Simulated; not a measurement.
# C4H7N at 3 levels of theory: results, times and hardware

C4H7N (SMILES CC=CC=N) has 12 atoms, and is taken here as neutral and with spin multiplicity 1. A run at the CCSD(T)/def2-SVP level (105 basis functions) finished in 3.6 s, on 4 threads of an AMD EPYC 9R14 (Zen 4). Every run below took under ten seconds.

Neighbour distances: C–N 1.28 Å, C–C 1.35 to 1.49 Å, N–H 1.03 Å, C–H 1.10 to 1.11 Å. Single points, run with an electronic-structure code. Each run used 4 threads of an AMD EPYC 9R14 (Zen 4).

| Method | Basis | Energy (hartree) | Correlation energy (hartree) | Wall time | Notes |
| --- | --- | --- | --- | --- | --- |
| MP2 | def2-TZVPP (253 functions) | −210.90078 | −0.85923 | 2.3 s | 5 frozen orbitals |
| CCSD(T) | def2-SVP (105 functions) | −210.58856 | −0.78386 | 3.6 s | 5 frozen orbitals |

No cost ratio is given, since the runs differ in settings.

Another geometry was used too. Neighbour distances: C–N 1.26 Å, C–C 1.33 to 1.49 Å, N–H 1.02 Å, C–H 1.08 to 1.09 Å. Single point, computed with an electronic-structure code. Settings: def2-SVP (105 functions); no search from other starts. r²SCAN-D4 took 0.64 s on 4 threads of an AMD EPYC 9R14 (Zen 4). Result: energy −211.06443 hartree.

The CCSD(T)/def2-SVP run was launched with `dft run input.yaml --threads 4 --pin off --max-ram 8700MiB --events-out events.jsonl --progress --plain --runs-dir runs`.

Each time is the wall time of a single run on a host shared with other jobs, which makes it rough. The times of the program are those of a development build of December 2026. Unless noted, its times include a search for a lower state from other starts. Results belong to these settings; their convergence is not shown here.
